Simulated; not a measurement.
# BSi2H5 at 6 levels of theory: results, times and hardware

BSi2H5 has 8 atoms, and is taken here as neutral and with spin multiplicity 1. A run at the CCSD(T)/def2-TZVPP level (185 basis functions) needed 20 s, on 2 threads of an AMD EPYC 7R32.

Neighbour distances: Si–Si 2.63 Å, B–Si 1.88 Å, Si–H 1.48 to 1.49 Å, B–H 1.19 Å. Single points, computed with an electronic-structure code. Settings: def2-TZVPP (185 functions). Each one ran with 2 threads of an AMD EPYC 7R32.

| Method | Energy (hartree) | Correlation energy (hartree) | HOMO–LUMO gap (eV) | Wall time | Notes |
| --- | --- | --- | --- | --- | --- |
| PBE-D4 | −606.44026 | – | – | 1.6 s |  |
| r²SCAN-D4 | −606.70958 | – | – | 3.0 s |  |
| B3LYP-D4 | −606.84103 | – | – | 2.3 s |  |
| PBE0-D4 | −606.50215 | – | 5.04 | 2.3 s |  |
| ωB97M-V | −606.70802 | – | – | 7.5 s |  |
| CCSD(T) | −605.80944 | −0.42116 | – | 20 s | 11 frozen orbitals |

On like hardware and at like settings, r²SCAN-D4 took about 1.8 times as long as PBE-D4, ωB97M-V about 4.7 times and CCSD(T) about 12 times.

The CCSD(T) run was launched with `dft run in.yaml --threads 2 --pin off --events-out ev --progress --plain --max-ram 4352MiB`.

Times are wall-clock times, each measured once on a shared host, where other jobs can slow it. The program was a development build of December 2026, and later builds may differ in speed. Unless noted, its times include a search for a lower state from other starts. The results hold for the settings shown, and need not be converged.
